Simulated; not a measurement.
# What PBE and RPA@PBE cost for CuSe2

CuSe2 has 3 atoms, and is taken here with a charge of +1 and with spin multiplicity 5, which need not be its ground state. A run at the RPA@PBE/def2-TZVP level (141 basis functions) finished in 7.0 s, on 4 threads of an Arm Neoverse V1, building on an earlier run. Every run below took under a minute.

Neighbour distances: Se–Se 2.27 Å, Cu–Se 2.64 to 2.65 Å. Single points, run with an electronic-structure code. Settings: unrestricted; no search from other starts. Hardware for each run: 4 threads of an Arm Neoverse V1.

| Method | Basis | Energy (hartree) | Correlation energy (hartree) | Wall time | Notes |
| --- | --- | --- | --- | --- | --- |
| PBE-D4 | def2-TZVP (141 functions) | −6442.31873 | – | 5.5 s | started from an earlier run |
| r²SCAN-D4 | def2-TZVP (141 functions) | −6443.23574 | – | 24 s | started from an earlier run |
| HF | STO-3G (54 functions) | −6367.46612 | – | 3.9 s |  |
| B3LYP-D4 | def2-TZVP (141 functions) | −6443.38466 | – | 18 s | started from an earlier run |
| HSE06-D4 | def2-TZVP (141 functions) | −6442.45785 | – | 18 s | started from an earlier run |
| PBE0-D4 | def2-TZVP (141 functions) | −6442.45374 | – | 35 s | started from an earlier run |
| PBE-QIDH | def2-TZVP (141 functions) | −6441.52067 | – | 17 s | 27 frozen orbitals; started from an earlier run |
| RPA@PBE | def2-TZVP (141 functions) | −6439.47813 | −1.29308 | 7.0 s | 27 frozen orbitals; started from an earlier run |

No ratio to PBE-D4/def2-TZVP is drawn for the higher levels, because of a start from an earlier run.

The RPA@PBE/def2-TZVP run was launched with `dft run in.yaml --threads 4 --pin off --events-out ev --progress --plain --max-ram 3916MiB`.

Each time is the wall time of a single run on a shared host, where other jobs can slow it. The times of the program are those of a development build of December 2026. Results belong to these settings; their convergence is not shown here.
